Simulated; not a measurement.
# SiPH2: results and run times by method

SiPH2 has 4 atoms, and is taken here as neutral and with spin multiplicity 2. A run at the CCSDT(Q)/cc-pVTZ level (96 basis functions) finished in 20 s, on one NVIDIA H100 GPU and 2 threads of an AMD EPYC 7R13 (Zen 3). Every run below took under a minute.

Neighbour distances: Si–P 2.06 Å, Si–H 1.49 Å. Single points, computed with an electronic-structure code.

| Method | Basis | Energy (hartree) | Correlation energy (hartree) | Wall time | Hardware | Notes |
| --- | --- | --- | --- | --- | --- | --- |
| PBE | cc-pVTZ (96 functions) | −631.69211 | – | 1.8 s | 1 × NVIDIA H100 + 2 threads, AMD EPYC 7R13 (Zen 3) | unrestricted |
| r²SCAN | cc-pVTZ (96 functions) | −631.94926 | – | 1.9 s | 1 × NVIDIA H100 + 2 threads, AMD EPYC 7R13 (Zen 3) | unrestricted |
| HF | cc-pVTZ (96 functions) | −630.81126 | – | 3.1 s | 1 thread, AMD EPYC 7R13 (Zen 3) | unrestricted |
| B3LYP | cc-pVTZ (96 functions) | −632.04302 | – | 1.6 s | 1 × NVIDIA H100 + 2 threads, AMD EPYC 7R13 (Zen 3) | unrestricted |
| PBE0 | cc-pVTZ (96 functions) | −631.74822 | – | 1.8 s | 1 × NVIDIA H100 + 2 threads, AMD EPYC 7R13 (Zen 3) | unrestricted |
| ωB97M-V | cc-pVTZ (96 functions) | −631.95115 | – | 4.0 s | 1 × NVIDIA H100 + 2 threads, AMD EPYC 7R13 (Zen 3) | unrestricted |
| B2PLYP | cc-pVTZ (96 functions) | −631.75558 | – | 2.6 s | 1 × NVIDIA H100 + 2 threads, AMD EPYC 7R13 (Zen 3) | 10 frozen orbitals; unrestricted |
| MP2 | STO-3G (20 functions) | −623.65291 | −0.08689 | 0.12 s | 1 thread, Arm Neoverse V1 | 10 frozen orbitals; restricted open-shell |
| RPA@PBE | cc-pVTZ (96 functions) | −631.24353 | −0.46315 | 2.7 s | 1 × NVIDIA H100 + 2 threads, AMD EPYC 7R13 (Zen 3) | 10 frozen orbitals; unrestricted |
| CCSD(T) | cc-pVTZ (96 functions) | −631.09306 | −0.28178 | 7.5 s | 1 × NVIDIA H100 + 2 threads, AMD EPYC 7R13 (Zen 3) | 10 frozen orbitals; unrestricted |
| CCSD(T) | def2-QZVPP (200 functions) | −631.12006 | −0.29875 | 46 s | 4 threads, Arm Neoverse V1 | 10 frozen orbitals; unrestricted |
| CCSDT | STO-3G (20 functions) | −623.68847 | −0.08672 | 1.7 s | 1 thread, Arm Neoverse V1 | 10 frozen orbitals; unrestricted |
| CCSDT(Q) | cc-pVTZ (96 functions) | −631.09661 | −0.28533 | 20 s | 1 × NVIDIA H100 + 2 threads, AMD EPYC 7R13 (Zen 3) | 10 frozen orbitals; unrestricted |

No ratio to PBE/cc-pVTZ is drawn for the higher levels, because of different hardware or settings or searches for a lower state. ⟨S²⟩ of the unrestricted determinant reaches 1.47, against 0.75 for a pure spin state. CCSDT(Q)/cc-pVTZ lies 3.55 millihartree below CCSD(T)/cc-pVTZ. The T1 diagnostic reaches 0.080, so coupled cluster is less dependable here than usual.

Another geometry was used too. Neighbour distances: Si–P 2.07 Å, Si–H 1.49 Å. The geometry need not be a minimum. Single points, computed with an electronic-structure code. Each run used 1 thread of an Arm Neoverse V1.

| Method | Basis | Energy (hartree) | Wall time | Notes |
| --- | --- | --- | --- | --- |
| PBE | cc-pVDZ (46 functions) | −631.66578 | 1.8 s | unrestricted |
| FIC-NEVPT4(SD)(5,7) | 6-31G (30 functions) | −630.80322 | 4.6 s | frozen core; restricted open-shell |

No cost ratio is given, since the runs differ in settings.

The CCSDT(Q)/cc-pVTZ run was launched with `dft run in.yaml --threads 2 --pin off --events-out ev --progress --plain --max-ram 15360MiB --backend cuda --devices 0, --max-vram 18GiB`.

Each time is the wall time of a single run on a shared host, where other jobs can slow it. Other jobs may have used the GPU too. The times of the program are those of a development build of December 2026. Unless noted, its times include a search for a lower state from other starts. The results hold for the settings shown, and need not be converged.
